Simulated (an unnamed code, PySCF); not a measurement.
Timings for Ge2H3Cl2F: PBE0

Ge2H3Cl2F (SMILES [F][Ge]([Cl])([Cl])[GeH3]) has 8 atoms, and is taken here as neutral and with spin multiplicity 1. An NMR calculation at the PBE0/pcSseg-2 level (290 basis functions) finished in 54 s in PySCF, on 1 thread of an AMD EPYC 7R43 (Zen 3).

Neighbour distances: Ge–Ge 2.42 Å, Ge–Cl 2.15 Å, Ge–F 1.73 Å, Ge–H 1.53 Å. NMR calculation with field gradients and fields on a grid, computed with PySCF 2.14.0 (with in-house routines). Settings: pcSseg-2 (290 functions); density fitting. PBE0 took 54 s on 1 thread of an AMD EPYC 7R43 (Zen 3). Result: mean H shielding 27.16 ppm, HOMO–LUMO gap 7.43 eV.

Neighbour distances at the start: Ge–Ge 2.40 Å, Ge–Cl 2.22 Å, Ge–F 1.68 Å, Ge–H 1.55 Å. Geometry optimisation, computed with the unnamed code. Settings: def2-SVP (129 functions), PBE. Result: energy −5174.18759 hartree, dipole 3.10 D.

Times are wall-clock times, each measured once on a host shared with other jobs, which makes it rough. The results hold for the settings shown, and need not be converged.
